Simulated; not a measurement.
Si2NHClF2 at 2 levels of theory: results, times and hardware

Si2NHClF2 (SMILES F[SiH](F)[N+]#[Si]Cl) has 7 atoms, and is taken here with a charge of +1 and with spin multiplicity 1. A run at the r²SCAN-D4/def2-SVP level (101 basis functions) took 2.9 s, on 1 thread of an Intel Xeon Platinum 8259CL (Cascade Lake). Every run below took under ten seconds.

Neighbour distances: Si–Cl 1.90 Å, Si–F 1.58 Å, Si–N 1.58 to 1.79 Å, Si–H 1.43 Å. Single points, run with an electronic-structure code. Each run used 1 thread of an Intel Xeon Platinum 8259CL (Cascade Lake).

Method     Basis                     Energy (hartree)  HOMO–LUMO gap (eV)  Wall time  Notes
r²SCAN-D4  def2-SVP (101 functions)  −1293.32340       3.32                2.9 s      no search from other starts
HF         STO-3G (43 functions)     −1275.98257       –                   0.48 s

No cost ratio is given, since the runs differ in settings.

The r²SCAN-D4/def2-SVP run was launched with:
    dft run input.yaml --threads 1 --pin off --max-ram 2610MiB --events-out events.jsonl --progress --plain --runs-dir runs

Each time is the wall time of a single run on a host shared with other jobs, which makes it rough. The program was a development build of December 2026, and later builds may differ in speed. Unless noted, its times include a search for a lower state from other starts. Results belong to these settings; their convergence is not shown here.
